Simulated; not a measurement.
# Timings for CH3IIn: r²SCAN0 and MP2

CH3IIn has 6 atoms, and is taken here with a charge of +1 and with spin multiplicity 1. A run at the MP2/ANO-RCC-VTZP level (208 basis functions) finished in 29 s, on 4 threads of an Arm Neoverse V2. Every run below took under a minute.

Neighbour distances: In–I 2.73 Å, In–C 2.21 Å, C–H 1.09 Å. Single points with forces, run with an electronic-structure code. Each one ran with 4 threads of an Arm Neoverse V2.

| Method | Basis | Energy (hartree) | Correlation energy (hartree) | Wall time | Notes |
| --- | --- | --- | --- | --- | --- |
| r²SCAN0-D3(BJ)-ATM | def2-TZVPD (179 functions) | −527.62101 | – | 4.1 s | core potential |
| MP2 | ANO-RCC-VTZP (208 functions) | −13032.06779 | −1.77336 | 29 s | no frozen orbitals |

No ratio is drawn from the two times, since the runs differ in settings.

The MP2/ANO-RCC-VTZP run was launched with `dft run in.yaml --threads 4 --pin off --events-out ev --progress --plain --max-ram 10444MiB`.

Each time is the wall time of a single run on a host shared with other jobs, which makes it rough. The times of the program are those of a development build of December 2026. Unless noted, its times include a search for a lower state from other starts. Results belong to these settings; their convergence is not shown here.
